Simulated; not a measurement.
# Zr7InO15: results and run times by method

The system is a supercell of composition Zr7InO15 with a charge of +1 per cell. A run at the HSE06 level (23 atoms, 1×1×1 shifted k mesh) needed 11 s, on 8 threads of an Arm Neoverse V2, building on an earlier run. Every run below took under a minute.

Cell: 23 atoms, edges of 7.511, 6.818 and 7.376 Å, angles of 63.8°, 65.7° and 61.7°, 12.54 Å³ per atom. Single points with forces, computed with an electronic-structure code. Settings: a 1×1×1 shifted k mesh; no spin polarisation. Each run used 8 threads of an Arm Neoverse V2.
- PBE (plane waves to 550 eV with PAW (an earlier set)): 2.1 s; gap 3.25 eV, largest force 0.012 eV/Å
- r²SCAN (plane waves to 500 eV with PAW (an earlier set)): 2.6 s; gap 3.60 eV, largest force 0.183 eV/Å
- HSE06 (plane waves to 420 eV with PAW (an earlier set); started from an earlier run; also populations and analysis of states): 11 s; gap 4.69 eV, largest force 0.313 eV/Å

No ratio to PBE is drawn for r²SCAN or HSE06, since the runs differ in settings.

The HSE06 run was launched with `dft run input.yaml --threads 8 --pin off --max-ram 18841MiB --backend cpu --events-out ev --progress --plain --runs-dir out`.

Each time is the wall time of a single run on a shared host, where other jobs can slow it. The program was a development build of December 2026, and later builds may differ in speed. Gaps lie between the cell's highest filled and lowest empty level on the k mesh. The 1×1×1 mesh is coarse, and a denser one would cost more. Results belong to these settings; their convergence is not shown here.
